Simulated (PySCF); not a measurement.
# How long does PBE0 take for C5H6SSe?

C5H6SSe (SMILES CSc1ccc[se]1) has 13 atoms, and is taken here as neutral and with spin multiplicity 1. A TDDFT calculation at the PBE0/def2-SVPD level (216 basis functions) took 37 s in PySCF, on 1 thread of an Arm Neoverse V1. Every run below took under a minute.

Neighbour distances: C–Se 1.86 to 1.88 Å, C–S 1.75 to 1.81 Å, C–C 1.36 to 1.41 Å, C–H 1.07 to 1.09 Å. TDDFT calculations with polarisability, computed with PySCF 2.14.0 (with in-house routines). Settings: def2-SVPD (216 functions); density fitting. Each one ran with 1 thread of an Arm Neoverse V1.
- OLYP (1 singlet and 2 triplets): 42 s; lowest singlet excitation 3.75 eV, HOMO–LUMO gap 3.48 eV
- PBE0 (6 singlets and 2 triplets): 37 s; lowest singlet excitation 4.30 eV, HOMO–LUMO gap 5.23 eV

No ratio is drawn from the two times, since the runs differ in settings.

Each time is the wall time of a single run on a shared host, where other jobs can slow it. The results hold for the settings shown, and need not be converged.
